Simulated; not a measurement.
# How long does PBE0 take for C5H10OS?

C5H10OS (SMILES CC(C)C(S)C=O) has 17 atoms, and is taken here as neutral and with spin multiplicity 3, which need not be its ground state. A run at the PBE0/def2-SVPD level (230 basis functions) needed 42 s, on 2 threads of an Intel Xeon at 2.5 GHz (Skylake/Cascade Lake).

Neighbour distances include: C–S 1.85 Å, C–O 1.21 Å, C–C 1.52 to 1.53 Å, S–H 1.35 Å. Single point, run with an electronic-structure code. Settings: def2-SVPD (230 functions); unrestricted. PBE0 took 42 s on 2 threads of an Intel Xeon at 2.5 GHz (Skylake/Cascade Lake). Result: energy −669.07147 hartree.

Another geometry was used too. Neighbour distances include: C–S 1.84 Å, C–O 1.20 Å, C–C 1.50 to 1.53 Å, S–H 1.33 Å. Single point, run with an electronic-structure code. Settings: def2-SVP (152 functions); unrestricted; no search from other starts. r²SCAN-D4 took 13 s on 2 threads of an Intel Xeon at 2.5 GHz (Skylake/Cascade Lake). Result: energy −669.31891 hartree.

The PBE0/def2-SVPD run was launched with `dft run input.yaml --threads 2 --pin off --max-ram 5220MiB --events-out events.jsonl --progress --plain --runs-dir runs`.

Times are wall-clock times, each measured once on a shared host, where other jobs can slow it. The times of the program are those of a development build of December 2026. Unless noted, its times include a search for a lower state from other starts. Results belong to these settings; their convergence is not shown here.
